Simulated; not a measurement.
KCuZnTe2: results and run times by method

The system is a crystal of composition KCuZnTe2. A run at the HSE06 level (5 atoms, 6×6×6 k mesh) needed 7.6 min, on 4 threads of an Arm Neoverse V2. Every run below took under ten minutes.

Cell: 5 atoms, space group I-4m2, edges of 8.117 Å, angles of 149.6°, 149.6° and 43.5°, 27.31 Å³ per atom. Single points with forces, stress and bands on a path, run with an electronic-structure code. Settings: no spin polarisation. Each one ran with 4 threads of an Arm Neoverse V2.

Method                           Basis        k mesh  Gap (eV)  Pressure (GPa)  Largest force (eV/Å)  Wall time  Notes
PBE                              PAW, 420 eV  8×8×8   0.88      1.1             0.203                 16 s
r²SCAN                           PAW, 500 eV  8×8×8   1.29      0.0             0.001                 22 s
HSE06                            PAW, 420 eV  6×6×6   1.88      0.8             0.088                 7.6 min
PBE0                             PAW, 420 eV  6×6×6   2.51      0.7             0.076                 8.6 min    also fields on a grid
dielectric-dependent PBE hybrid  PAW, 420 eV  6×6×6   1.74      0.9             0.131                 8.8 min

No ratio to PBE is drawn for the higher levels, since the runs differ in settings.

Starting cell: 5 atoms, space group I-4m2, edges of 8.175 Å, angles of 149.5°, 149.5° and 43.6°, 28.03 Å³ per atom. Relaxations of cell and atoms, run with an electronic-structure code. Settings: an 8×8×8 k mesh; no spin polarisation. Each one ran with 4 threads of an Arm Neoverse V2.

Method  Basis        Relaxed volume (Å³/atom)  Gap (eV)  Wall time
PBEsol  PAW, 420 eV  26.19                     0.94      47 s
r²SCAN  PAW, 500 eV  27.31                     1.29      82 s

No ratio is drawn from the two times, since the runs differ in settings.

The HSE06 run was launched with:
    dft run input.yaml --threads 4 --pin off --max-ram 5529MiB --backend cpu --events-out ev --progress --plain --runs-dir out

Times are wall-clock times, each measured once on a shared host, where other jobs can slow it. The program was a development build of December 2026, and later builds may differ in speed. Gaps are read on the k mesh, which can miss the band edges. The results hold for the settings shown, and need not be converged.
